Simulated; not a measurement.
BSiF: results and run times by method

BSiF has 3 atoms, and is taken here with a charge of +1 and with spin multiplicity 2. A run at the CCSDT(Q)/cc-pVTZ level (94 basis functions) finished in 39 s, on one NVIDIA H100 GPU and 2 threads of an AMD EPYC 7R13 (Zen 3). Every run below took under a minute.

Neighbour distances: B–Si 1.90 Å, B–F 1.28 Å. Single points, computed with an electronic-structure code. Settings: unrestricted.

Method    Basis                       Energy (hartree)  Correlation energy (hartree)  Wall time  Hardware                                            Notes
BLYP      cc-pVTZ (94 functions)      −413.86419        –                             2.3 s      1 × NVIDIA H100 + 2 threads, AMD EPYC 7R13 (Zen 3)
PBE       cc-pVTZ (94 functions)      −413.58434        –                             2.7 s      1 × NVIDIA H100 + 2 threads, AMD EPYC 7R13 (Zen 3)
r²SCAN    cc-pVTZ (94 functions)      −413.77572        –                             3.8 s      1 × NVIDIA H100 + 2 threads, AMD EPYC 7R13 (Zen 3)
HF        cc-pVTZ (94 functions)      −412.78524        –                             4.6 s      1 thread, AMD EPYC 7R13 (Zen 3)
B3LYP     cc-pVTZ (94 functions)      −413.88910        –                             1.6 s      1 × NVIDIA H100 + 2 threads, AMD EPYC 7R13 (Zen 3)
PBE0      cc-pVTZ (94 functions)      −413.61018        –                             2.0 s      1 × NVIDIA H100 + 2 threads, AMD EPYC 7R13 (Zen 3)
ωB97M-V   cc-pVTZ (94 functions)      −413.82224        –                             2.2 s      1 × NVIDIA H100 + 2 threads, AMD EPYC 7R13 (Zen 3)
B2PLYP    cc-pVTZ (94 functions)      −413.67414        –                             2.3 s      1 × NVIDIA H100 + 2 threads, AMD EPYC 7R13 (Zen 3)  7 frozen orbitals
RPA@PBE   cc-pVTZ (94 functions)      −413.39845        −0.64799                      3.5 s      1 × NVIDIA H100 + 2 threads, AMD EPYC 7R13 (Zen 3)  7 frozen orbitals
CCSD(T)   cc-pVTZ (94 functions)      −413.20479        −0.41954                      4.9 s      1 × NVIDIA H100 + 2 threads, AMD EPYC 7R13 (Zen 3)  7 frozen orbitals
CCSD(T)   def2-QZVPP (184 functions)  −413.24894        −0.44790                      50 s       4 threads, Arm Neoverse V1                          7 frozen orbitals
CCSDT(Q)  cc-pVTZ (94 functions)      −413.20679        −0.42154                      39 s       1 × NVIDIA H100 + 2 threads, AMD EPYC 7R13 (Zen 3)  7 frozen orbitals

No ratio to PBE/cc-pVTZ is drawn for the higher levels, because of different hardware or settings or searches for a lower state. ⟨S²⟩ of the unrestricted determinant reaches 1.02, against 0.75 for a pure spin state. CCSDT(Q)/cc-pVTZ lies 2.00 millihartree below CCSD(T)/cc-pVTZ. The T1 diagnostic reaches 0.065, so coupled cluster is less dependable here than usual. A busy host probably lengthened the run of PBE/cc-pVTZ.

The CCSDT(Q)/cc-pVTZ run was launched with:
    dft run in.yaml --threads 2 --pin off --events-out ev --progress --plain --max-ram 16896MiB --backend cuda --devices 0, --max-vram 18GiB

Each time is the wall time of a single run on a shared host, where other jobs can slow it. Other jobs may have used the GPU too. The program was a development build of December 2026, and later builds may differ in speed. Unless noted, its times include a search for a lower state from other starts. The results hold for the settings shown, and need not be converged.
